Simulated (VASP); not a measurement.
# What LDA and r²SCAN cost for PaPd3

The system is a crystal of composition PaPd3. A run at the r²SCAN level (4 atoms, 8×8×8 k mesh) needed 15 min in VASP, with 1 MPI rank on an AMD EPYC (Zen 5).

Cell: 4 atoms, space group Pm-3m, edges of 4.170 Å, angles of 90°, 18.13 Å³ per atom. Single points with populations, computed with VASP 6.6.1. Settings: an 8×8×8 k mesh; spin-polarised.

| Method | Basis | Gap (eV) | Pressure (GPa) | Net moment (μB) | Wall time | Hardware |
| --- | --- | --- | --- | --- | --- | --- |
| LDA | PAW (Pa, Pd), 500 eV | none | −10.9 | 1.01 | 3.1 min | 1 MPI rank, AMD EPYC (Zen 4) |
| PBEsol | PAW (Pa, Pd), 500 eV | none | −7.4 | 1.01 | 3.0 min | 1 MPI rank, AMD EPYC (Zen 4) |
| r²SCAN | PAW (Pa, Pd), 800 eV | none | −2.1 | 1.08 | 15 min | 1 MPI rank, AMD EPYC (Zen 5) |

No ratio to LDA is drawn for r²SCAN, since the runs differ in hardware and settings. The time of r²SCAN includes a first step with PBE, which took 3.2 min.

Each step of the r²SCAN run was launched with `mpirun -np 1 vasp_std > vasp.out`.

Times are wall-clock times, each measured once on a shared host, where other jobs can slow it. The results hold for the settings shown, and need not be converged.
